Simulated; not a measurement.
# SnPH6Cl at 2 levels of theory: results, times and hardware

SnPH6Cl has 9 atoms, and is taken here as neutral and with spin multiplicity 1. A geometry optimisation at the B3LYP/def2-SVPD level (131 basis functions) took 41 s, on 4 threads of an Arm Neoverse V2. Every run below took under a minute.

Neighbour distances at the start: Sn–P 2.48 Å, Sn–H 1.71 to 1.73 Å, Cl–H 1.34 Å, P–H 1.43 Å. No bond of normal length joins SnPH5 and HCl, which come within 2.62 Å. Geometry optimisation, run with an electronic-structure code. Settings: def2-SVPD (131 functions); core potential. B3LYP took 41 s on 4 threads of an Arm Neoverse V2. Result: energy −1019.30921 hartree, dipole 3.28 D.

Neighbour distances at the start: Sn–P 2.48 Å, Sn–H 1.72 to 1.73 Å, Cl–H 1.34 Å, P–H 1.44 Å. No bond of normal length joins SnPH5 and HCl, which come within 2.62 Å. Geometry optimisation, run with an electronic-structure code. Settings: def2-SVP (92 functions); core potential. PBE took 46 s on 2 threads of an Arm Neoverse N1. Result: energy −1018.81018 hartree, dipole 2.52 D.

The B3LYP/def2-SVPD run was launched with `dft run input.yaml --threads 4 --pin off --max-ram 5120MiB --backend cpu --events-out ev --progress --plain --runs-dir out`.

Times are wall-clock times, each measured once on a shared host, where other jobs can slow it. The times of the program are those of a development build of December 2026. Unless noted, its times include a search for a lower state from other starts. Results belong to these settings; their convergence is not shown here.
